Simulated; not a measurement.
# Pt2GeAs2: results and run times by method

The system is a crystal of composition Pt2GeAs2. A relaxation of cell and atoms at the r²SCAN+rVV10 level (5 atoms, 8×8×8 k mesh) needed 1.8 min, on 2 threads of an Arm Neoverse V2. Every run below took under five minutes.

Starting cell: 5 atoms, space group R-3m, edges of 7.605 Å, angles of 29.7°, 19.15 Å³ per atom. Relaxation of cell and atoms, run with an electronic-structure code. Settings: plane waves to 500 eV with PAW; an 8×8×8 k mesh; no spin polarisation. r²SCAN+rVV10 took 1.8 min on 2 threads of an Arm Neoverse V2. Result: relaxed volume 19.11 Å³/atom, no gap.

Starting cell: 5 atoms, space group R-3m, edges of 7.928 Å, angles of 26.7°, 17.72 Å³ per atom. Relaxation of cell and atoms, computed with an electronic-structure code. Settings: plane waves to 420 eV with PAW; a 6×6×6 k mesh; no spin polarisation. PBEsol took 33 s on 2 threads of an Arm Neoverse V2. Result: relaxed volume 19.15 Å³/atom, no gap.

The r²SCAN+rVV10 run was launched with `dft run input.yaml --threads 2 --pin off --max-ram 2211MiB --backend cpu --events-out ev --progress --plain --runs-dir out`.

Times are wall-clock times, each measured once on a host shared with other jobs, which makes it rough. The program was a development build of December 2026, and later builds may differ in speed. The results hold for the settings shown, and need not be converged.
